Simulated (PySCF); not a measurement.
# The cost of calculations on C4H12Ge2

C4H12Ge2 (SMILES [GeH3][CH]([GeH3])C1CC1) has 18 atoms, and is taken here as neutral and with spin multiplicity 1. An NMR calculation at the PBE0/pcSseg-1 level (210 basis functions) took 38 s in PySCF, on 1 thread of an Arm Neoverse V1.

Neighbour distances: Ge–C 1.97 Å, C–C 1.50 to 1.51 Å, Ge–H 1.54 Å, C–H 1.09 to 1.10 Å. NMR calculations, run with PySCF 2.14.0 (with in-house routines). Settings: pcSseg-1 (210 functions); density fitting. Hardware for each run: 1 thread of an Arm Neoverse V1.

| Method | Mean C shielding (ppm) | Mean H shielding (ppm) | HOMO–LUMO gap (eV) | Wall time | Notes |
| --- | --- | --- | --- | --- | --- |
| CAM-B3LYP | 170.9 | 29.26 | 10.39 | 54 s |  |
| PBE0 | 173.1 | 29.12 | 8.11 | 38 s | continuum solvent, dimethylsulfoxide |

No ratio is drawn from the two times, since the runs differ in settings.

Times are wall-clock times, each measured once on a host shared with other jobs, which makes it rough. Results belong to these settings; their convergence is not shown here.
